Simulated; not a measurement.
# C2H4F2Si2 at 2 levels of theory: results, times and hardware

C2H4F2Si2 has 10 atoms, and is taken here with a charge of +1 and with spin multiplicity 2. A run at the B2GP-PLYP/6-31G* level (100 basis functions) finished in 25 s, on 4 threads of an Arm Neoverse V2. Every run below took under five minutes.

Neighbour distances: Si–F 1.98 Å, Si–C 2.26 to 2.29 Å, C–C 1.52 Å. No bond of normal length joins its 5 pieces, which come within 1.84 Å. The geometry need not be a minimum. Single point, run with an electronic-structure code. Settings: 6-31G* (100 functions); unrestricted; scalar-relativistic. B2GP-PLYP (14 frozen orbitals) took 25 s on 4 threads of an Arm Neoverse V2. Result: energy −857.18509 hartree.

⟨S²⟩ of the unrestricted determinant reaches 1.13, against 0.75 for a pure spin state.

Another geometry was used too. Neighbour distances: Si–F 1.44 to 1.67 Å, Si–C 1.75 to 1.86 Å, C–C 1.27 Å, Si–H 1.46 to 1.50 Å. The geometry need not be a minimum. Single point with forces, computed with an electronic-structure code. Settings: pcseg-2 (244 functions); unrestricted. B97M-V took 2.0 min on 4 threads of an Arm Neoverse V2. Result: energy −856.87197 hartree.

The B2GP-PLYP/6-31G* run was launched with `dft run in.yaml --threads 4 --pin off --events-out ev --progress --plain --max-ram 10444MiB`.

Times are wall-clock times, each measured once on a shared host, where other jobs can slow it. The times of the program are those of a development build of December 2026. Unless noted, its times include a search for a lower state from other starts. Results belong to these settings; their convergence is not shown here.
